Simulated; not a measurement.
# The cost of calculations on BaCaTe2

The system is a crystal of composition BaCaTe2. A run at the r²SCAN level (8 atoms, 6×6×6 k mesh) took 45 s, on 2 threads of an Arm Neoverse V2. Every run below took under a minute.

Cell: 8 atoms, space group I4_1/amd, edges of 8.227 Å, angles of 131.2°, 131.2° and 71.5°, 38.54 Å³ per atom. Single points with forces, stress and bands on a path, run with an electronic-structure code. Settings: a 6×6×6 k mesh; no spin polarisation. Each run used 2 threads of an Arm Neoverse V2.

| Method | Basis | Gap (eV) | Pressure (GPa) | Wall time |
| --- | --- | --- | --- | --- |
| PBE | PAW, 420 eV | 1.63 | 0.1 | 25 s |
| r²SCAN | PAW, 500 eV | 2.00 | 0.0 | 45 s |

No cost ratio is given, since the runs differ in settings.

The r²SCAN run was launched with `dft run input.yaml --threads 2 --pin off --max-ram 3686MiB --backend cpu --events-out ev --progress --plain --runs-dir out`.

Times are wall-clock times, each measured once on a host shared with other jobs, which makes it rough. The program was a development build of December 2026, and later builds may differ in speed. Gaps are read on the k mesh, which can miss the band edges. Results belong to these settings; their convergence is not shown here.
